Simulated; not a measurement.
# In5AlSb6: results and run times by method

The system is a crystal of composition In5AlSb6. A run at the r²SCAN level (12 atoms, 12×12×2 k mesh) needed 3.0 min, on 4 threads of an Intel Xeon 6975P-C (Granite Rapids). Every run below took under five minutes.

Cell: 12 atoms, space group P3m1, edges of 4.642, 4.642 and 22.760 Å, angles of 90°, 90° and 120°, 35.39 Å³ per atom. Single points with forces and stress, computed with an electronic-structure code. Settings: no spin polarisation. Each run used 4 threads of an Intel Xeon 6975P-C (Granite Rapids).

| Method | Basis | k mesh | Gap (eV) | Pressure (GPa) | Largest force (eV/Å) | Wall time | Notes |
| --- | --- | --- | --- | --- | --- | --- | --- |
| PBE | PAW, 420 eV | 6×6×1 | none | 0.1 | 0.018 | 4.1 s |  |
| r²SCAN | PAW, 500 eV | 12×12×2 | none | −1.4 | 0.064 | 3.0 min | also bands on a path, DOS and populations |

No ratio is drawn from the two times, since the runs differ in settings.

The r²SCAN run was launched with `dft run input.yaml --threads 4 --pin off --max-ram 8192MiB --backend cpu --events-out ev --progress --plain --runs-dir out`.

Each time is the wall time of a single run on a shared host, where other jobs can slow it. The program was a development build of December 2026, and later builds may differ in speed. The results hold for the settings shown, and need not be converged.
